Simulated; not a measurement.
# The cost of calculations on Li3Bi

The system is a crystal of composition Li3Bi. A relaxation of cell and atoms at the r²SCAN level (8 atoms, 6×6×6 k mesh) finished in 64 s, on 1 thread of an Arm Neoverse V1.

Starting cell: 8 atoms, space group Pm-3n, edges of 5.344 Å, angles of 90°, 19.08 Å³ per atom. Relaxations of cell and atoms, run with an electronic-structure code. Settings: no spin polarisation.

| Method | Basis | k mesh | Relaxed volume (Å³/atom) | Gap (eV) | Wall time | Hardware | Notes |
| --- | --- | --- | --- | --- | --- | --- | --- |
| PBE | PAW, 420 eV | 8×8×8 | 19.36 | 0.35 | 25 s | 1 thread, Intel Xeon 6975P-C (Granite Rapids) | also fields on a grid |
| r²SCAN | PAW, 500 eV | 6×6×6 | 19.23 | 0.73 | 64 s | 1 thread, Arm Neoverse V1 |  |

No cost ratio is given, since the runs differ in hardware and settings.

The r²SCAN run was launched with `dft run input.yaml --threads 1 --pin off --max-ram 3072MiB --backend cpu --events-out ev --progress --plain --runs-dir out`.

Times are wall-clock times, each measured once on a shared host, where other jobs can slow it. The times of the program are those of a development build of December 2026. Gaps are read on the k mesh, which can miss the band edges. The results hold for the settings shown, and need not be converged.
